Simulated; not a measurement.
# Timings for CH3AlFK: PBE0 and CCSD(T)

CH3AlFK has 7 atoms, and is taken here as neutral and with spin multiplicity 1. A run at the CCSD(T)/def2-TZVP level (150 basis functions) needed 27 s, on 2 threads of an Arm Neoverse V1. Every run below took under a minute.

Neighbour distances include: K–Al 3.20 Å, K–F 2.56 Å, K–C 2.83 Å, Al–F 1.76 Å. Single points, computed with an electronic-structure code. Hardware for each run: 2 threads of an Arm Neoverse V1.

| Method | Basis | Energy (hartree) | Correlation energy (hartree) | HOMO–LUMO gap (eV) | Dipole (D) | Wall time | Notes |
| --- | --- | --- | --- | --- | --- | --- | --- |
| PBE0 | def2-TZVPD (183 functions) | −981.80947 | – | 3.21 | 7.90 | 6.0 s | also forces |
| CCSD(T) | def2-TZVP (150 functions) | −980.97769 | −0.72832 | – | – | 27 s | 12 frozen orbitals |

No ratio is drawn from the two times, since the runs differ in settings.

The CCSD(T)/def2-TZVP run was launched with `dft run input.yaml --threads 2 --pin off --max-ram 4350MiB --events-out events.jsonl --progress --plain --runs-dir runs`.

Times are wall-clock times, each measured once on a host shared with other jobs, which makes it rough. The times of the program are those of a development build of December 2026. Unless noted, its times include a search for a lower state from other starts. The results hold for the settings shown, and need not be converged.
